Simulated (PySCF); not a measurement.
How long does PBE0 take for C7H13Ga?

C7H13Ga (SMILES C1C[CH2][Ga]([CH]2CC2)[CH2]1) has 21 atoms, and is taken here as neutral and with spin multiplicity 1. An NMR calculation at the PBE0/pcSseg-1 level (225 basis functions) finished in 45 s in PySCF, on 1 thread of an AMD EPYC 7R43 (Zen 3). Every run below took under five minutes.

Neighbour distances: Ga–C 1.94 to 1.99 Å, C–C 1.49 to 1.54 Å, C–H 1.09 to 1.11 Å. NMR calculations, computed with PySCF 2.14.0 (with in-house routines). Settings: pcSseg-1 (225 functions); density fitting. Each one ran with 1 thread of an AMD EPYC 7R43 (Zen 3).

Method  Mean C shielding (ppm)  Mean H shielding (ppm)  HOMO–LUMO gap (eV)  Wall time  Notes
PBE     164.1                   30.28                   4.11                67 s
PBE0    171.0                   30.47                   6.08                45 s       also field gradients

No cost ratio is given, since the runs differ in settings.

Each time is the wall time of a single run on a shared host, where other jobs can slow it. Results belong to these settings; their convergence is not shown here.
